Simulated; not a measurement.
W23S47F at 3 levels of theory: results, times and hardware

The system is a supercell of composition W23S47F with a charge of −3 per cell. A run at the HSE06 level (71 atoms, 1×1×1 shifted k mesh) took 22 s, on one NVIDIA H100 GPU and 4 threads of an AMD EPYC 7R13 (Zen 3), building on an earlier run. Every run below took under a minute.

Cell: 71 atoms, edges of 10.833, 10.833 and 12.165 Å, angles of 90°, 90° and 120°, 17.41 Å³ per atom. Single points with forces, computed with an electronic-structure code. Settings: no spin polarisation. Hardware for each run: one NVIDIA H100 GPU and 4 threads of an AMD EPYC 7R13 (Zen 3).

Method  Basis                         k mesh         Gap (eV)  Largest force (eV/Å)  Wall time  Notes
PBE     PAW (an earlier set), 420 eV  2×2×2 shifted  0.24      0.123                 11 s       started from an earlier run; also populations and analysis of states
r²SCAN  PAW (an earlier set), 500 eV  2×2×2 shifted  0.28      0.285                 6.5 s
HSE06   PAW (an earlier set), 420 eV  1×1×1 shifted  0.77      0.530                 22 s       started from an earlier run; also populations and analysis of states

No ratio to PBE is drawn for r²SCAN or HSE06, since the runs differ in settings. At one k point in this cell, the results of HSE06 may be off.

Times are wall-clock times, each measured once on a shared host, where other jobs can slow it. Other jobs may have used the GPU too. The program was a development build of December 2026, and later builds may differ in speed. Gaps lie between the cell's highest filled and lowest empty level on the k mesh. The results hold for the settings shown, and need not be converged.
